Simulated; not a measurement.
# What B3LYP5 and PBE0 cost for AlH2S2F

AlH2S2F has 6 atoms, and is taken here with a charge of −1 and with spin multiplicity 2. A run at the PBE0/def2-TZVPD level (193 basis functions) took 6.3 s, on 2 threads of an Arm Neoverse V1. Every run below took under ten seconds.

Neighbour distances: Al–S 2.17 Å, Al–F 1.66 Å, S–H 1.35 Å. Single point, computed with an electronic-structure code. Settings: def2-TZVPD (193 functions); unrestricted; no search from other starts. PBE0 took 6.3 s on 2 threads of an Arm Neoverse V1. Result: energy −1139.62415 hartree.

Another geometry was used too. Neighbour distances: Al–S 2.14 to 2.22 Å, Al–F 1.70 Å, S–H 1.31 to 1.40 Å. The geometry need not be a minimum. Single point with forces, computed with an electronic-structure code. Settings: aug-cc-pVDZ (122 functions); unrestricted. B3LYP5 took 8.5 s on 4 threads of an Arm Neoverse V1. Result: energy −1139.88614 hartree.

The PBE0/def2-TZVPD run was launched with `dft run input.yaml --threads 2 --pin off --max-ram 5220MiB --events-out events.jsonl --progress --plain --runs-dir runs`.

Times are wall-clock times, each measured once on a shared host, where other jobs can slow it. The program was a development build of December 2026, and later builds may differ in speed. Unless noted, its times include a search for a lower state from other starts. Results belong to these settings; their convergence is not shown here.
